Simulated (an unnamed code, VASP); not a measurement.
# MgSn2Se3: results and run times by method

The system is a crystal of composition MgSn2Se3. A relaxation of cell and atoms at the r²SCAN+rVV10 level (6 atoms, 8×8×8 k mesh) took 6.1 min in the unnamed code, on 2 threads of an Arm Neoverse V1.

Starting cell: 6 atoms, space group Immm, edges of 7.127 Å, angles of 146.7°, 131.3° and 60.3°, 24.65 Å³ per atom. Relaxation of cell and atoms, run with the unnamed code. Further output: fields on a grid. Settings: plane waves to 500 eV with PAW; an 8×8×8 k mesh; no spin polarisation. r²SCAN+rVV10 took 6.1 min on 2 threads of an Arm Neoverse V1. Result: relaxed volume 25.00 Å³/atom, gap 0.32 eV.

The cell is the same as at the start above. Single point with forces and stress, run with VASP 6.6.1. Settings: plane waves to 600 eV with PAW (Mg, Se, Sn_d); a 6×6×6 k mesh; no spin polarisation; PBEsol. Result: gap 0.06 eV, pressure 0.0 GPa, largest force 0.010 eV/Å.

The r²SCAN+rVV10 run was launched with `dft run input.yaml --threads 2 --pin off --max-ram 2211MiB --backend cpu --events-out ev --progress --plain --runs-dir out`.

Each time is the wall time of a single run on a shared host, where other jobs can slow it. The times of the unnamed code are those of a development build of December 2026. Gaps are read on the k mesh, which can miss the band edges. Results belong to these settings; their convergence is not shown here.
